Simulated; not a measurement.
The cost of calculations on Zr2H4O4Cl4

Zr2H4O4Cl4 has 14 atoms, and is taken here as neutral and with spin multiplicity 1. A run at the CCSD(T)/def2-TZVPP level finished in 51 s, on one NVIDIA H100 GPU and 4 threads of an AMD EPYC 7R13 (Zen 3). Every run below took under a minute.

Neighbour distances: Zr–Zr 3.81 Å, Zr–Cl 2.34 to 2.74 Å, Zr–O 1.90 to 2.17 Å, O–H 0.96 to 0.97 Å. Single points, computed with an electronic-structure code. Settings: def2-TZVPP; core potential. Hardware for each run: one NVIDIA H100 GPU and 4 threads of an AMD EPYC 7R13 (Zen 3).

Method     Energy (hartree)  Dipole (D)  Wall time  Notes
LDA        −2230.76472       6.00        3.9 s      also forces
PBE-D4     −2238.03618       5.97        6.2 s      also forces
B97M-V     −2238.52327       5.97        7.0 s      also forces
r²SCAN-D4  −2238.86025       6.05        5.2 s      also forces
B3LYP-D4   −2239.18041       5.95        5.3 s      also forces
PBE0-D4    −2238.12133       5.98        4.5 s      also forces
ωB97M-V    −2238.72412       5.98        6.5 s      also forces
PBE-QIDH   −2237.62940       –           4.3 s
MP2        −2236.12882       –           4.2 s
CCSD(T)    −2236.28202       –           51 s

No ratio to PBE-D4 is drawn for the higher levels, because of different settings or a GPU on a shared host.

Times are wall-clock times, each measured once on a host shared with other jobs, which makes it rough. Other jobs may have used the GPU too. The times of the program are those of a development build of December 2026. Unless noted, its times include a search for a lower state from other starts. The results hold for the settings shown, and need not be converged.
